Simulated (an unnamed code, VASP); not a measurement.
# The cost of calculations on Sr2TiSnO6

The system is a crystal of composition Sr2TiSnO6. A run at the HSE06 level (10 atoms, 4×4×2 k mesh) took 29 s in the unnamed code, on one NVIDIA H100 GPU and 2 threads of an AMD EPYC 7R13 (Zen 3).

Cell: 10 atoms, space group P4/mmm, edges of 3.992, 3.992 and 7.951 Å, angles of 90°, 12.67 Å³ per atom. Single points with forces, stress and bands on a path, run with the unnamed code. Settings: no spin polarisation.

| Method | Basis | k mesh | Gap (eV) | Pressure (GPa) | Largest force (eV/Å) | Wall time | Hardware | Notes |
| --- | --- | --- | --- | --- | --- | --- | --- | --- |
| PBE | PAW, 420 eV | 6×6×4 | 1.96 | 4.7 | 0.111 | 9.5 s | 2 threads, AMD EPYC 7R13 (Zen 3) |  |
| r²SCAN | PAW, 500 eV | 6×6×4 | 2.34 | 0.0 | 0.005 | 12 s | 2 threads, AMD EPYC 7R13 (Zen 3) | also fields on a grid |
| HSE06 | PAW, 420 eV | 4×4×2 | 3.43 | −1.2 | 0.160 | 29 s | 1 × NVIDIA H100 + 2 threads, AMD EPYC 7R13 (Zen 3) | also fields on a grid |
| PBE0 | PAW, 420 eV | 4×4×2 | 4.17 | −1.3 | 0.165 | 28 s | 1 × NVIDIA H100 + 2 threads, AMD EPYC 7R13 (Zen 3) |  |

No ratio to PBE is drawn for r²SCAN, HSE06 or PBE0, since the runs differ in hardware or settings.

The cell is the same as above. Single points with forces and stress, computed with VASP 6.6.1. Settings: no spin polarisation.

| Method | Basis | k mesh | Gap (eV) | Pressure (GPa) | Largest force (eV/Å) | Hardware | Notes |
| --- | --- | --- | --- | --- | --- | --- | --- |
| PBE | PAW (O, Sn_d, Sr_sv, Ti_sv), 600 eV | 6×6×4 | 1.93 | 5.2 | 0.107 | 1 MPI rank, Intel Xeon |  |
| r²SCAN | PAW (O, Sn_d, Sr_sv, Ti_sv), 660 eV | 6×6×4 | 2.35 | 0.7 | 0.015 | 1 MPI rank, AMD EPYC (Zen 5) |  |
| HSE06 | PAW (O, Sn_d, Sr_sv, Ti_sv), 520 eV | 4×4×2 | 3.39 | −0.6 | 0.156 | 1 MPI rank, AMD EPYC (Zen 5) | PRECFOCK = Fast |

Starting cell: 10 atoms, space group P4/mmm, edges of 4.031, 4.031 and 8.023 Å, angles of 90°, 13.04 Å³ per atom. Relaxations of cell and atoms, run with the unnamed code. Further output: fields on a grid. Settings: a 6×6×4 k mesh; no spin polarisation. Each one ran with 2 threads of an AMD EPYC 7R13 (Zen 3).

| Method | Basis | Relaxed volume (Å³/atom) | Gap (eV) | Wall time |
| --- | --- | --- | --- | --- |
| PBEsol | PAW, 420 eV | 12.59 | 1.93 | 34 s |
| r²SCAN | PAW, 500 eV | 12.67 | 2.34 | 51 s |

No cost ratio is given, since the runs differ in settings.

The r²SCAN (unnamed code, relaxation) run was launched with `dft run input.yaml --threads 2 --pin off --max-ram 20275MiB --backend cpu --events-out ev --progress --plain --runs-dir out`.

Times are wall-clock times, each measured once on a host shared with other jobs, which makes it rough. Other jobs may have used the GPU too. The unnamed code was a development build of December 2026, and later builds may differ in speed. Gaps are read on the k mesh, which can miss the band edges. Results belong to these settings; their convergence is not shown here.
